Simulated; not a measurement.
# How long does CCSD(T) take for Al3P2?

Al3P2 has 5 atoms, and is taken here with a charge of +1 and with spin multiplicity 1. A run at the CCSD(T)/def2-TZVPP level (210 basis functions) took 53 s, on 4 threads of an Arm Neoverse V1, building on an earlier run. Every run below took under a minute.

Neighbour distances: P–P 2.66 Å, Al–P 2.33 to 2.83 Å. Single points, computed with an electronic-structure code. Settings: no search from other starts; started from an earlier run. Hardware for each run: 4 threads of an Arm Neoverse V1.

| Method | Basis | Energy (hartree) | Correlation energy (hartree) | HOMO–LUMO gap (eV) | Wall time | Notes |
| --- | --- | --- | --- | --- | --- | --- |
| BLYP-D4 | def2-TZVP (185 functions) | −1409.84423 | – | 0.53 | 2.2 s |  |
| PBE-D4 | def2-TZVP (185 functions) | −1409.10129 | – | 0.54 | 2.4 s | also forces |
| B97M-V | def2-TZVP (185 functions) | −1409.43489 | – | 0.66 | 7.0 s |  |
| r²SCAN-D4 | def2-TZVP (185 functions) | −1409.65091 | – | 0.62 | 4.9 s |  |
| PBE0-D4 | def2-TZVP (185 functions) | −1409.19884 | – | 1.74 | 3.9 s |  |
| CCSD(T) | def2-TZVPP (210 functions) | −1407.55965 | −0.56914 | – | 53 s | 25 frozen orbitals |

No ratio to PBE-D4/def2-TZVP is drawn for the higher levels, since the runs differ in settings.

The CCSD(T)/def2-TZVPP run was launched with `dft run in.yaml --threads 4 --pin off --events-out ev --progress --plain --max-ram 4787MiB`.

Each time is the wall time of a single run on a host shared with other jobs, which makes it rough. The times of the program are those of a development build of December 2026. The results hold for the settings shown, and need not be converged.
